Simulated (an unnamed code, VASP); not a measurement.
# ZrBr at 2 levels of theory: results, times and hardware

The system is a crystal of composition ZrBr. A relaxation of cell and atoms at the r²SCAN+rVV10 level (4 atoms, 12×12×4 k mesh) needed 31 s in the unnamed code, on 2 threads of an AMD EPYC 9R45 (Zen 5).

Starting cell: 4 atoms, space group P6_3mc, edges of 3.316, 3.316 and 9.360 Å, angles of 90°, 90° and 120°, 22.29 Å³ per atom. Relaxation of cell and atoms, computed with the unnamed code. Settings: plane waves to 500 eV with PAW; a 12×12×4 k mesh; no spin polarisation. r²SCAN+rVV10 took 31 s on 2 threads of an AMD EPYC 9R45 (Zen 5). Result: relaxed volume 23.22 Å³/atom, no gap.

Starting cell: 8 atoms, space group P1, edges of 6.661, 3.310 and 9.305 Å, angles of 90.6°, 89.4° and 119.9°, 22.22 Å³ per atom. Relaxation of cell and atoms, run with VASP 6.6.1. Settings: plane waves to 500 eV with PAW (Br, Zr_sv); a 6×6×2 k mesh; no spin polarisation; PBEsol. Result: relaxed volume 22.42 Å³/atom, no gap.

The r²SCAN+rVV10 run was launched with `dft run input.yaml --threads 2 --pin off --max-ram 2211MiB --backend cpu --events-out ev --progress --plain --runs-dir out`.

Times are wall-clock times, each measured once on a host shared with other jobs, which makes it rough. The times of the unnamed code are those of a development build of December 2026. The results hold for the settings shown, and need not be converged.
